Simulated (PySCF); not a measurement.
C9H13F3: results and run times by method

C9H13F3 (SMILES FC(F)(F)C1CC2CCC1CC2) has 25 atoms, and is taken here as neutral and with spin multiplicity 1. An NMR calculation at the PBE0/6-31G* level (194 basis functions) needed 48 s in PySCF, on 1 thread of an Arm Neoverse V1. Every run below took under a minute.

Neighbour distances: C–F 1.34 to 1.35 Å, C–C 1.52 to 1.54 Å, C–H 1.09 to 1.10 Å. NMR calculation, computed with PySCF 2.14.0 (with in-house routines). Settings: 6-31G* (194 functions); density fitting. PBE0 took 48 s on 1 thread of an Arm Neoverse V1. Result: mean C shielding 157.5 ppm, mean H shielding 30.61 ppm, HOMO–LUMO gap 10.14 eV.

The geometry is the same as above. Single point, computed with PySCF 2.14.0 (with in-house routines). Settings: 6-31G* (194 functions); density fitting. r²SCAN took 59 s on 1 thread of an Arm Neoverse V1. Result: energy −649.99503 hartree, HOMO–LUMO gap 8.50 eV, dipole 2.23 D.

Times are wall-clock times, each measured once on a shared host, where other jobs can slow it. Results belong to these settings; their convergence is not shown here.
